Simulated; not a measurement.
# What wPBEh and r²SCAN cost for C6H4N2

C6H4N2 (SMILES N#Cc1ccccn1) has 12 atoms, and is taken here as neutral and with spin multiplicity 3, which need not be its ground state. A run at the r²SCAN-D4/def2-SVP level (132 basis functions) finished in 4.5 s, on 2 threads of an Intel Xeon 6975P-C (Granite Rapids).

Neighbour distances: C–N 1.21 to 1.40 Å, C–C 1.45 to 1.51 Å, C–H 1.14 Å. The geometry need not be a minimum. Single points, run with an electronic-structure code. Settings: unrestricted.
- wPBEh (pcseg-2, 296 functions; also forces): 9.0 s on one NVIDIA H100 GPU and 2 threads of an AMD EPYC 7R13 (Zen 3); energy −340.10571 hartree, dipole 6.22 D
- HF (6-31G*, 120 functions): 22 s on 2 threads of an AMD EPYC 7R13 (Zen 3); energy −338.29256 hartree

No cost ratio is given, since the runs differ in hardware and settings. ⟨S²⟩ of the unrestricted determinant reaches 2.82, against 2.00 for a pure spin state.

Another geometry was used too. Neighbour distances: C–N 1.15 to 1.33 Å, C–C 1.38 to 1.42 Å, C–H 1.08 Å. Single point, computed with an electronic-structure code. Settings: def2-SVP (132 functions); unrestricted; no search from other starts. r²SCAN-D4 took 4.5 s on 2 threads of an Intel Xeon 6975P-C (Granite Rapids). Result: energy −339.93227 hartree.

The r²SCAN-D4/def2-SVP run was launched with `dft run input.yaml --threads 2 --pin off --max-ram 5220MiB --events-out events.jsonl --progress --plain --runs-dir runs`.

Times are wall-clock times, each measured once on a host shared with other jobs, which makes it rough. Other jobs may have used the GPU too. The times of the program are those of a development build of December 2026. Unless noted, its times include a search for a lower state from other starts. The results hold for the settings shown, and need not be converged.
